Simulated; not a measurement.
# C3H5BrClF: results and run times by method

C3H5BrClF (SMILES FCC(Br)CCl) has 11 atoms, and is taken here as neutral and with spin multiplicity 1. A run at the CCSD(T)/def2-SVP level (131 basis functions) took 18 s, on 4 threads of an Arm Neoverse V1. Every run below took under a minute.

Neighbour distances include: C–Br 1.98 Å, C–Cl 1.81 Å, C–F 1.38 Å, C–C 1.51 to 1.52 Å. Single points, run with an electronic-structure code. Each one ran with 4 threads of an Arm Neoverse V1.

| Method | Basis | Energy (hartree) | Correlation energy (hartree) | Wall time | Notes |
| --- | --- | --- | --- | --- | --- |
| MP2 | def2-TZVPP (284 functions) | −3249.19403 | −1.22808 | 6.3 s | 18 frozen orbitals |
| CCSD(T) | def2-SVP (131 functions) | −3248.27896 | −1.04305 | 18 s | 18 frozen orbitals |

No cost ratio is given, since the runs differ in settings.

Another geometry was used too. Neighbour distances include: C–Br 1.95 Å, C–Cl 1.79 Å, C–F 1.37 Å, C–C 1.52 Å. Single point, run with an electronic-structure code. Settings: def2-SVP (131 functions); no search from other starts. r²SCAN-D4 took 1.7 s on 4 threads of an Arm Neoverse V1. Result: energy −3250.75343 hartree.

The CCSD(T)/def2-SVP run was launched with `dft run input.yaml --threads 4 --pin off --max-ram 7830MiB --events-out events.jsonl --progress --plain --runs-dir runs`.

Times are wall-clock times, each measured once on a host shared with other jobs, which makes it rough. The times of the program are those of a development build of December 2026. Unless noted, its times include a search for a lower state from other starts. Results belong to these settings; their convergence is not shown here.
